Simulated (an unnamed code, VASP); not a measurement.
# The cost of calculations on TiGe2Se4

The system is a crystal of composition TiGe2Se4. A relaxation of cell and atoms at the r²SCAN+rVV10 level (7 atoms, 4×6×4 k mesh) finished in 58 s in the unnamed code, on 4 threads of an Arm Neoverse V2.

Starting cell: 7 atoms, space group P2/m, edges of 6.531, 3.717 and 6.556 Å, angles of 90°, 107.5° and 90°, 21.68 Å³ per atom. Relaxation of cell and atoms, run with the unnamed code. Settings: plane waves to 500 eV with PAW; a 4×6×4 k mesh; no spin polarisation. r²SCAN+rVV10 took 58 s on 4 threads of an Arm Neoverse V2. Result: relaxed volume 22.10 Å³/atom, no gap.

The cell is the same as at the start above. Single point with forces and stress, computed with VASP 6.6.1. Settings: plane waves to 500 eV with PAW (Ge_d, Se, Ti_sv); a 4×6×4 k mesh; no spin polarisation; PBEsol with 1 MPI rank on an Intel Xeon. Result: no gap, pressure 0.1 GPa, largest force 0.010 eV/Å.

The r²SCAN+rVV10 run was launched with `dft run input.yaml --threads 4 --pin off --max-ram 4608MiB --backend cpu --events-out ev --progress --plain --runs-dir out`.

Times are wall-clock times, each measured once on a host shared with other jobs, which makes it rough. The times of the unnamed code are those of a development build of December 2026. The results hold for the settings shown, and need not be converged.
